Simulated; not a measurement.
# InGa7N8 at 2 levels of theory: results, times and hardware

The system is a periodic cell of composition InGa7N8. A run at the HSE06 level (96 atoms, 1×1×1 k mesh) took 44 s, on one NVIDIA GB300 GPU and 8 threads of an Arm Neoverse V2.

Cell: 96 atoms, space group P1, edges of 9.621, 11.210 and 10.528 Å, angles of 90°, 11.83 Å³ per atom. Single points with forces, populations and analysis of states, computed with an electronic-structure code. Settings: a 1×1×1 k mesh; no spin polarisation. Each one ran with one NVIDIA GB300 GPU and 8 threads of an Arm Neoverse V2.

| Method | Basis | Gap (eV) | Largest force (eV/Å) | Wall time |
| --- | --- | --- | --- | --- |
| r²SCAN | PAW, 500 eV | 1.82 | 0.201 | 6.3 s |
| HSE06 | PAW, 420 eV | 2.71 | 0.190 | 44 s |

No cost ratio is given, since the runs differ in settings.

The HSE06 run was launched with `dft run in.yaml --threads 8 --pin off --max-ram 118750MiB --runs-dir r --events-out ev --progress --plain --backend cuda --devices 0,`.

Each time is the wall time of a single run on a shared host, where other jobs can slow it. Other jobs may have used the GPU too. The times of the program are those of a development build of December 2026. Gaps are read on the k mesh, which can miss the band edges. Results belong to these settings; their convergence is not shown here.
